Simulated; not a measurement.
What PBE and CCSD(T) cost for CH9AsOSi

CH9AsOSi has 13 atoms, and is taken here as neutral and with spin multiplicity 1. A run at the CCSD(T)/def2-TZVPP level (278 basis functions) needed 3.2 min, on 8 threads of an Arm Neoverse V1. Every run below took under five minutes.

Neighbour distances include: Si–O 1.64 Å, C–O 1.41 Å, As–H 1.52 Å, Si–H 1.48 to 1.49 Å. No bond of normal length joins CH6OSi and AsH3, which come within 3.22 Å. The geometry need not be a minimum. Single points, computed with an electronic-structure code. Each one ran with 8 threads of an Arm Neoverse V1.

Method     Basis                       Energy (hartree)  Correlation energy (hartree)  HOMO–LUMO gap (eV)  Wall time  Notes
LDA        def2-TZVPP (278 functions)  −2638.73171       –                             –                   0.90 s
PBE-D4     def2-TZVPP (278 functions)  −2643.53468       –                             –                   1.5 s
B97M-V     def2-TZVPP (278 functions)  −2643.66158       –                             –                   6.5 s
r²SCAN-D4  def2-TZVPP (278 functions)  −2644.06777       –                             –                   3.0 s
HF         STO-3G (46 functions)       −2611.35208       –                             –                   0.15 s
B3LYP-D4   def2-TZVPP (278 functions)  −2644.26216       –                             –                   1.9 s
PBE0-D4    def2-TZVPP (278 functions)  −2643.64231       –                             7.96                2.3 s
ωB97M-V    def2-TZVPP (278 functions)  −2643.95175       –                             –                   6.0 s
PBE-QIDH   def2-TZVPP (278 functions)  −2643.21593       –                             –                   4.0 s      16 frozen orbitals
MP2        def2-QZVPP (543 functions)  −2642.39187       −1.15859                      –                   18 s       16 frozen orbitals
RPA@PBE    def2-TZVPP (278 functions)  −2642.52321       −1.41582                      –                   3.9 s      16 frozen orbitals
CCSD(T)    def2-TZVPP (278 functions)  −2642.09111       −0.91870                      –                   3.2 min    16 frozen orbitals

With matching settings and hardware, PBE-QIDH/def2-TZVPP took about 2.6 times as long as PBE-D4/def2-TZVPP, RPA@PBE/def2-TZVPP about 2.6 times and CCSD(T)/def2-TZVPP about 130 times. No ratio to PBE-D4/def2-TZVPP is drawn for MP2/def2-QZVPP, since the runs differ in settings.

The CCSD(T)/def2-TZVPP run was launched with:
    dft run in.yaml --threads 8 --pin off --events-out ev --progress --plain --max-ram 19148MiB

Each time is the wall time of a single run on a host shared with other jobs, which makes it rough. The times of the program are those of a development build of December 2026. Unless noted, its times include a search for a lower state from other starts. Results belong to these settings; their convergence is not shown here.
